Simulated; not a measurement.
# Timings for Zn8H22S8: PBE, RPA@PBE and more

Zn8H22S8 has 38 atoms, and is taken here as neutral and with spin multiplicity 1. A run at the RPA@PBE/def2-SVP level (502 basis functions) took 13 s, on one NVIDIA H100 GPU and 2 threads of an AMD EPYC 7R13 (Zen 3), building on an earlier run. Every run below took under a minute.

Neighbour distances include: Zn–Zn 2.73 to 2.74 Å, Zn–S 2.35 to 2.54 Å, Zn–H 1.54 to 1.61 Å, S–H 1.36 to 1.38 Å. No bond of normal length joins Zn8H20S8 and H2, which come within 2.24 Å. Single points, computed with an electronic-structure code. Settings: def2-SVP (502 functions); no search from other starts; started from an earlier run. Each run used one NVIDIA H100 GPU and 2 threads of an AMD EPYC 7R13 (Zen 3).

| Method | Energy (hartree) | Correlation energy (hartree) | HOMO–LUMO gap (eV) | Dipole (D) | Wall time | Notes |
| --- | --- | --- | --- | --- | --- | --- |
| PBE-D4 | −17427.50918 | – | 3.88 | 4.41 | 13 s | density fitting; also forces |
| r²SCAN-D4 | −17430.81149 | – | 4.42 | 4.76 | 16 s | density fitting; also forces |
| B3LYP-D4 | −17431.71438 | – | 5.45 | – | 14 s | density fitting |
| PBE0-D4 | −17428.03588 | – | 5.85 | – | 7.5 s | density fitting |
| PBE-QIDH | −17424.66705 | – | – | – | 20 s | 112 frozen orbitals; density fitting |
| MP2 | −17416.35128 | −3.69047 | – | – | 13 s | 112 frozen orbitals |
| RPA@PBE | −17417.72835 | −5.34255 | – | – | 13 s | 112 frozen orbitals |

No ratio to PBE-D4 is drawn for the higher levels, because of different settings or a start from an earlier run.

The RPA@PBE run was launched with `dft run in.yaml --threads 2 --pin off --events-out ev --progress --plain --max-ram 32768MiB --backend cuda --devices 0, --max-vram 18GiB`.

Times are wall-clock times, each measured once on a host shared with other jobs, which makes it rough. Other jobs may have used the GPU too. The times of the program are those of a development build of December 2026. Results belong to these settings; their convergence is not shown here.
